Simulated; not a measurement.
The cost of calculations on Ge19H28

Ge19H28 has 47 atoms, and is taken here as neutral and with spin multiplicity 1. A run at the MP2/def2-TZVP level (1080 basis functions) needed 19 s, on one NVIDIA H100 GPU and 11 threads of an AMD EPYC 7R13 (Zen 3), building on an earlier run. Every run below took under a minute.

Neighbour distances: Ge–Ge 2.45 Å, Ge–H 1.55 to 1.56 Å. Single points, run with an electronic-structure code. Settings: no search from other starts. Each run used one NVIDIA H100 GPU and 11 threads of an AMD EPYC 7R13 (Zen 3).

Method     Basis                       Energy (hartree)  Correlation energy (hartree)  HOMO–LUMO gap (eV)  Wall time  Notes
PBE-D4     def2-SVP (748 functions)    −39469.42243      –                             4.09                4.1 s      density fitting; started from an earlier run
r²SCAN-D4  def2-TZVP (1080 functions)  −39480.21007      –                             4.43                7.0 s      density fitting; started from an earlier run
HF         6-31G (569 functions)       −39442.01559      –                             10.49               3.9 s      density fitting
B3LYP-D4   6-31G (569 functions)       −39474.59613      –                             5.39                4.4 s      density fitting
PBE0-D4    def2-SVP (748 functions)    −39470.49871      –                             5.71                6.0 s      density fitting; started from an earlier run
MP2        def2-TZVP (1080 functions)  −39453.44359      −4.83338                      –                   19 s       171 frozen orbitals; started from an earlier run

No ratio to PBE-D4/def2-SVP is drawn for the higher levels, because of different settings or a start from an earlier run.

The MP2/def2-TZVP run was launched with:
    dft run in.yaml --threads 11 --pin off --events-out ev --progress --plain --max-ram 110592MiB --backend cuda --devices 0, --max-vram 75GiB

Each time is the wall time of a single run on a shared host, where other jobs can slow it. The program was a development build of December 2026, and later builds may differ in speed. The results hold for the settings shown, and need not be converged.
